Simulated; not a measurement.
# Timings for Al12H2O2: PBE and r²SCAN

The system is a slab of composition Al12H2O2. A run at the r²SCAN level (16 atoms, 6×6×1 k mesh) finished in 3.5 min, on 4 threads of an Arm Neoverse V2. Every run below took under five minutes.

Cell: 16 atoms, edges of 5.725, 5.725 and 24.998 Å, angles of 90°, 90° and 120°. Single points with forces, computed with an electronic-structure code. Settings: a 6×6×1 k mesh; no spin polarisation.
- PBE (plane waves to 420 eV with PAW): 15 s on 4 threads of an Arm Neoverse V1; no gap, largest force 6.193 eV/Å
- r²SCAN (plane waves to 500 eV with PAW; also DOS and fields on a grid): 3.5 min on 4 threads of an Arm Neoverse V2; no gap, largest force 6.048 eV/Å

No cost ratio is given, since the runs differ in hardware and settings. The forces show that the atoms are well away from equilibrium.

The r²SCAN run was launched with `dft run input.yaml --threads 4 --pin off --max-ram 11264MiB --backend cpu --events-out ev --progress --plain --runs-dir out`.

Times are wall-clock times, each measured once on a shared host, where other jobs can slow it. The program was a development build of December 2026, and later builds may differ in speed. The results hold for the settings shown, and need not be converged.
